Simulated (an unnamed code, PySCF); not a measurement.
# What r²SCAN cost for C4H8Si2

C4H8Si2 (SMILES C#C[SiH2]C=C[SiH3]) has 14 atoms, and is taken here as neutral and with spin multiplicity 1.

Neighbour distances: Si–C 1.85 to 1.89 Å, C–C 1.20 to 1.33 Å, Si–H 1.47 Å, C–H 1.05 to 1.09 Å. Single points, computed with the unnamed code. Each run used 4 threads of an Arm Neoverse V1.
- r²SCAN-D4 (def2-SVP, 132 functions; no search from other starts): 1.7 s; energy −735.67092 hartree
- HF (STO-3G, 46 functions): 0.16 s; energy −725.38390 hartree

No ratio is drawn from the two times, since the runs differ in settings.

Another geometry was used too. Neighbour distances: Si–C 1.85 to 1.89 Å, C–C 1.20 to 1.33 Å, Si–H 1.46 to 1.47 Å, C–H 1.05 to 1.09 Å. TDDFT calculation with polarisability, computed with PySCF 2.14.0 (with in-house routines). Settings: def2-SVPD (192 functions); density fitting; PBE0 (1 singlet; Tamm–Dancoff). Result: lowest singlet excitation 5.49 eV, HOMO–LUMO gap 6.77 eV.

The r²SCAN-D4/def2-SVP run was launched with `dft run input.yaml --threads 4 --pin off --max-ram 7830MiB --events-out events.jsonl --progress --plain --runs-dir runs`.

Times are wall-clock times, each measured once on a host shared with other jobs, which makes it rough. The times of the unnamed code are those of a development build of December 2026. Unless noted, its times include a search for a lower state from other starts. Results belong to these settings; their convergence is not shown here.
